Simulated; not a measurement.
# The cost of calculations on CH3BFNa

CH3BFNa has 7 atoms, and is taken here as neutral and with spin multiplicity 1. A run at the CCSD(T)/def2-TZVP level (143 basis functions) finished in 63 s, on 1 thread of an Intel Xeon at 2.5 GHz (Skylake/Cascade Lake). Every run below took under five minutes.

Neighbour distances include: Na–F 2.24 Å, Na–C 2.42 Å, Na–B 2.49 Å, B–F 1.43 Å. Single points, computed with an electronic-structure code. Each run used 1 thread of an Intel Xeon at 2.5 GHz (Skylake/Cascade Lake).

| Method | Basis | Energy (hartree) | Correlation energy (hartree) | HOMO–LUMO gap (eV) | Dipole (D) | Wall time | Notes |
| --- | --- | --- | --- | --- | --- | --- | --- |
| PBE0 | def2-TZVPD (176 functions) | −326.73642 | – | 3.85 | 6.96 | 13 s | also forces |
| CCSD(T) | def2-TZVP (143 functions) | −326.45601 | −0.74788 | – | – | 63 s | 4 frozen orbitals |

No ratio is drawn from the two times, since the runs differ in settings.

Another geometry was used too. Neighbour distances include: Na–F 1.99 Å, Na–C 2.42 Å, Na–B 2.33 Å, B–F 1.45 Å. Single point, computed with an electronic-structure code. Settings: def2-SVP (72 functions); no search from other starts. r²SCAN-D4 took 3.3 s on 1 thread of an Intel Xeon at 2.5 GHz (Skylake/Cascade Lake). Result: energy −326.64549 hartree.

The CCSD(T)/def2-TZVP run was launched with `dft run input.yaml --threads 1 --pin off --max-ram 2610MiB --events-out events.jsonl --progress --plain --runs-dir runs`.

Times are wall-clock times, each measured once on a shared host, where other jobs can slow it. The times of the program are those of a development build of December 2026. Unless noted, its times include a search for a lower state from other starts. Results belong to these settings; their convergence is not shown here.
